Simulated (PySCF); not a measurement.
# C2H2F2O2: results and run times by method

C2H2F2O2 (SMILES O=C(O)C(F)F) has 8 atoms, and is taken here as neutral and with spin multiplicity 1. An NMR calculation at the PBE0/pcSseg-2 level (244 basis functions) finished in 27 s in PySCF, on 1 thread of an Intel Xeon Platinum 8488C (Sapphire Rapids). Every run below took under a minute.

Neighbour distances include: C–F 1.34 to 1.35 Å, C–O 1.19 to 1.33 Å, C–C 1.53 Å, O–H 0.97 Å. NMR calculations, run with PySCF 2.14.0 (with in-house routines). Settings: pcSseg-2 (244 functions); density fitting. Hardware for each run: 1 thread of an Intel Xeon Platinum 8488C (Sapphire Rapids).

| Method | Mean C shielding (ppm) | Mean H shielding (ppm) | HOMO–LUMO gap (eV) | Wall time | Notes |
| --- | --- | --- | --- | --- | --- |
| KT3 | 45.7 | 25.48 | 5.33 | 29 s |  |
| B97-2 | 43.4 | 25.47 | 7.57 | 22 s |  |
| PBE0 | 42.0 | 25.34 | 7.95 | 27 s | also field gradients and fields on a grid |
| ωB97X-D | 41.5 | 25.47 | 11.78 | 27 s |  |

On like hardware and at like settings, ωB97X-D took about as long as KT3. No ratio to KT3 is drawn for PBE0, since the runs differ in settings.

Times are wall-clock times, each measured once on a shared host, where other jobs can slow it. The results hold for the settings shown, and need not be converged.
